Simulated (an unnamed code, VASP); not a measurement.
# Zn24S23F: results and run times by method

The system is a supercell of composition Zn24S23F with a charge of +1 per cell. A run at the r²SCAN level (48 atoms, 3×3×1 k mesh) needed 18 min in VASP, on one NVIDIA H100 GPU and 4 MPI ranks on an AMD EPYC 7R13 (Zen 3).

Cell: 48 atoms, edges of 7.624, 7.624 and 18.690 Å, angles of 90°, 90° and 120°, 19.60 Å³ per atom. Single point with forces, stress and field gradients, run with VASP 6.6.1. Settings: plane waves to 580 eV with PAW (F, S, Zn); a 3×3×1 k mesh; no spin polarisation. r²SCAN took 18 min on one NVIDIA H100 GPU and 4 MPI ranks on an AMD EPYC 7R13 (Zen 3). Result: largest force 0.042 eV/Å.

The time of r²SCAN includes a first step with PBE, which took 8.4 min. A busy host probably lengthened the run of r²SCAN.

Starting cell: 48 atoms, edges of 7.624, 7.624 and 18.690 Å, angles of 90°, 90° and 120°, 19.60 Å³ per atom. Its atoms' positions may differ from those above. Relaxation of the atoms, computed with the unnamed code. Further output: populations, fields on a grid and field gradients. Settings: plane waves to 420 eV with PAW; a 3×3×1 k mesh; no spin polarisation; PBE. Result: gap 1.29 eV.

Each step of the r²SCAN run was launched with `mpirun -np 4 vasp_std > vasp.out`.

Times are wall-clock times, each measured once on a host shared with other jobs, which makes it rough. Other jobs may have used the GPU too. Gaps lie between the cell's highest filled and lowest empty level on the k mesh. Results belong to these settings; their convergence is not shown here.
